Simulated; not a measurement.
# The cost of calculations on CH8BClSi2

CH8BClSi2 (SMILES B[SiH2][SiH](C)Cl) has 13 atoms, and is taken here as neutral and with spin multiplicity 1. A geometry optimisation at the BHLYP-D4/def2-SVP level (122 basis functions) finished in 2.8 min, on 2 threads of an Arm Neoverse V1. Every run below took under five minutes.

Neighbour distances at the start include: Si–Cl 2.12 Å, Si–Si 2.21 Å, Si–C 1.89 Å, B–Si 1.95 Å. Geometry optimisations, computed with an electronic-structure code. Settings: def2-SVP (122 functions).

| Method | Energy (hartree) | Dipole (D) | Wall time | Hardware |
| --- | --- | --- | --- | --- |
| PBE-D4 | −1106.00523 | 2.88 | 54 s | 4 threads, Arm Neoverse V2 |
| BHLYP-D4 | −1106.57250 | 1.80 | 2.8 min | 2 threads, Arm Neoverse V1 |

No cost ratio is given, since the runs differ in hardware and settings.

The BHLYP-D4 run was launched with `dft run input.yaml --threads 2 --pin off --max-ram 3072MiB --backend cpu --events-out ev --progress --plain --runs-dir out`.

Each time is the wall time of a single run on a host shared with other jobs, which makes it rough. The program was a development build of December 2026, and later builds may differ in speed. Unless noted, its times include a search for a lower state from other starts. The results hold for the settings shown, and need not be converged.
